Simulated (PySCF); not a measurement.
# How long does B3LYP take for C4H11As?

C4H11As (SMILES CCC[AsH]C) has 16 atoms, and is taken here as neutral and with spin multiplicity 1. An NMR calculation at the B3LYP/pcSseg-1 level (164 basis functions) finished in 29 s in PySCF, on 1 thread of an Arm Neoverse V2.

Neighbour distances: C–As 1.97 to 1.99 Å, C–C 1.52 Å, As–H 1.51 Å, C–H 1.09 Å. NMR calculations with field gradients, run with PySCF 2.14.0 (with in-house routines). Settings: pcSseg-1 (164 functions); density fitting. Hardware for each run: 1 thread of an Arm Neoverse V2.

| Method | Mean C shielding (ppm) | Mean H shielding (ppm) | HOMO–LUMO gap (eV) | Wall time |
| --- | --- | --- | --- | --- |
| B3LYP | 161.6 | 30.28 | 6.96 | 29 s |
| PBE0 | 168.1 | 30.19 | 7.41 | 17 s |

No ratio is drawn from the two times, since the runs differ in settings.

Each time is the wall time of a single run on a shared host, where other jobs can slow it. The results hold for the settings shown, and need not be converged.
